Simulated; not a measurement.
# What PBE and PBE0 cost for Si5PH12

Si5PH12 has 18 atoms, and is taken here with a charge of +1 and with spin multiplicity 3, which need not be its ground state. A run at the PBE0-D4/def2-TZVP level (294 basis functions) finished in 1.9 min, on 4 threads of an Arm Neoverse V2. Every run below took under five minutes.

Neighbour distances: Si–P 2.31 Å, Si–Si 2.35 Å, P–H 1.42 Å, Si–H 1.49 Å. Single points, run with an electronic-structure code. Settings: def2-TZVP (294 functions); unrestricted; no search from other starts. Hardware for each run: 4 threads of an Arm Neoverse V2.
- PBE-D4 (started from an earlier run): 24 s; energy −1794.78113 hartree
- PBE0-D4: 1.9 min; energy −1794.95012 hartree

No cost ratio is given, since the runs differ in settings.

The PBE0-D4 run was launched with `dft run in.yaml --threads 4 --pin off --events-out ev --progress --plain --max-ram 4787MiB`.

Times are wall-clock times, each measured once on a shared host, where other jobs can slow it. The program was a development build of December 2026, and later builds may differ in speed. Results belong to these settings; their convergence is not shown here.
